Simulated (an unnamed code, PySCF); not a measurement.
# The cost of calculations on C4H8N2SSi

C4H8N2SSi (SMILES CS[SiH2]n1ccnc1) has 16 atoms, and is taken here as neutral and with spin multiplicity 1. A run at the CCSD(T)/def2-SVP level (160 basis functions) took 59 s in the unnamed code, on 4 threads of an Arm Neoverse V1.

Neighbour distances include: Si–S 2.12 Å, C–S 1.83 Å, Si–N 1.78 Å, C–N 1.30 to 1.38 Å. Single points, run with the unnamed code. Each one ran with 4 threads of an Arm Neoverse V1.

| Method | Basis | Energy (hartree) | Correlation energy (hartree) | Wall time | Notes |
| --- | --- | --- | --- | --- | --- |
| MP2 | def2-TZVPP (382 functions) | −953.00443 | −1.34881 | 17 s | 16 frozen orbitals |
| CCSD(T) | def2-SVP (160 functions) | −952.30763 | −1.19355 | 59 s | 16 frozen orbitals |

No ratio is drawn from the two times, since the runs differ in settings.

Another geometry was used too. Neighbour distances include: Si–S 2.13 Å, C–S 1.83 Å, Si–N 1.75 Å, C–N 1.29 to 1.38 Å. TDDFT calculation with polarisability, run with PySCF 2.14.0 (with in-house routines). Settings: def2-SVPD (235 functions); density fitting; PBE0 (6 singlets). Result: lowest singlet excitation 5.73 eV, HOMO–LUMO gap 6.70 eV.

Neighbour distances include: Si–S 2.13 Å, C–S 1.83 Å, Si–N 1.75 Å, C–N 1.29 to 1.38 Å. Single point, computed with the unnamed code. Settings: def2-SVP (160 functions); no search from other starts. r²SCAN-D4 took 3.0 s on 4 threads of an Arm Neoverse V1. Result: energy −953.84964 hartree.

The CCSD(T)/def2-SVP run was launched with `dft run input.yaml --threads 4 --pin off --max-ram 7830MiB --events-out events.jsonl --progress --plain --runs-dir runs`.

Each time is the wall time of a single run on a host shared with other jobs, which makes it rough. The times of the unnamed code are those of a development build of December 2026. Unless noted, its times include a search for a lower state from other starts. The results hold for the settings shown, and need not be converged.
